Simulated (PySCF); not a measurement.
# C4H4O2S at 2 levels of theory: results, times and hardware

C4H4O2S (SMILES O=S1(=O)C=CC=C1) has 11 atoms, and is taken here as neutral and with spin multiplicity 1. An NMR calculation at the PBE0/pcSseg-1 level (146 basis functions) finished in 13 s in PySCF, on 1 thread of an Arm Neoverse V1. Every run below took under a minute.

Neighbour distances: S–O 1.44 Å, C–S 1.80 Å, C–C 1.32 to 1.46 Å, C–H 1.07 to 1.08 Å. NMR calculations with field gradients, computed with PySCF 2.14.0 (with in-house routines). Settings: pcSseg-1 (146 functions); density fitting. Each run used 1 thread of an Arm Neoverse V1.
- CAM-B3LYP: 18 s; mean C shielding 43.2 ppm, mean H shielding 25.16 ppm, HOMO–LUMO gap 7.76 eV
- PBE0: 13 s; mean C shielding 48.6 ppm, mean H shielding 25.06 ppm, HOMO–LUMO gap 5.31 eV

Each time is the wall time of a single run on a shared host, where other jobs can slow it. Results belong to these settings; their convergence is not shown here.
